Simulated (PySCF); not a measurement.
C2H4AuCl: results and run times by method

C2H4AuCl has 8 atoms, and is taken here as neutral and with spin multiplicity 1. A run at the B3LYP-D3(BJ)/ma-def2-SVP level (114 basis functions) took 4.6 s in PySCF, on 1 thread of an Arm Neoverse V2. Every run below took under ten seconds.

Neighbour distances: Au–Cl 2.44 Å, Au–C 2.10 Å, C–C 1.46 Å, C–H 1.10 to 1.11 Å. Single points, run with PySCF 2.14.0 (with in-house routines). Settings: density fitting; core potential. Each run used 1 thread of an Arm Neoverse V2.

Method        Basis                        Energy (hartree)  HOMO–LUMO gap (eV)  Dipole (D)  Wall time
B3LYP-D3(BJ)  ma-def2-SVP (114 functions)  −674.42493        2.69                8.38        4.6 s
B97-2         def2-SVP (98 functions)      −674.50017        2.73                7.86        3.4 s

No ratio is drawn from the two times, since the runs differ in settings.

Each time is the wall time of a single run on a shared host, where other jobs can slow it. The results hold for the settings shown, and need not be converged.
